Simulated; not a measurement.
# Timings for CH5LiSi2: PBE, CCSD(T) and more

CH5LiSi2 has 9 atoms, and is taken here as neutral and with spin multiplicity 1. A run at the CCSD(T)/def2-TZVPP level (204 basis functions) needed 56 s, on 2 threads of an Arm Neoverse V2. Every run below took under a minute.

Neighbour distances include: Si–Si 2.36 Å, Si–C 1.74 Å, Li–Si 2.47 to 2.62 Å, Li–C 2.26 Å. Single points, run with an electronic-structure code. Settings: def2-TZVPP (204 functions). Hardware for each run: 2 threads of an Arm Neoverse V2.

| Method | Energy (hartree) | Correlation energy (hartree) | HOMO–LUMO gap (eV) | Wall time | Notes |
| --- | --- | --- | --- | --- | --- |
| PBE-D4 | −627.23700 | – | – | 3.0 s |  |
| r²SCAN-D4 | −627.52597 | – | – | 5.5 s |  |
| B3LYP-D4 | −627.67252 | – | – | 3.6 s |  |
| PBE0-D4 | −627.29954 | – | 4.31 | 3.6 s |  |
| ωB97M-V | −627.52867 | – | – | 13 s |  |
| CCSD(T) | −626.60403 | −0.53941 | – | 56 s | 11 frozen orbitals |

On like hardware and at like settings, r²SCAN-D4 took about 1.9 times as long as PBE-D4, ωB97M-V about 4.2 times and CCSD(T) about 19 times.

The CCSD(T) run was launched with `dft run in.yaml --threads 2 --pin off --events-out ev --progress --plain --max-ram 4352MiB`.

Each time is the wall time of a single run on a host shared with other jobs, which makes it rough. The program was a development build of December 2026, and later builds may differ in speed. Unless noted, its times include a search for a lower state from other starts. The results hold for the settings shown, and need not be converged.
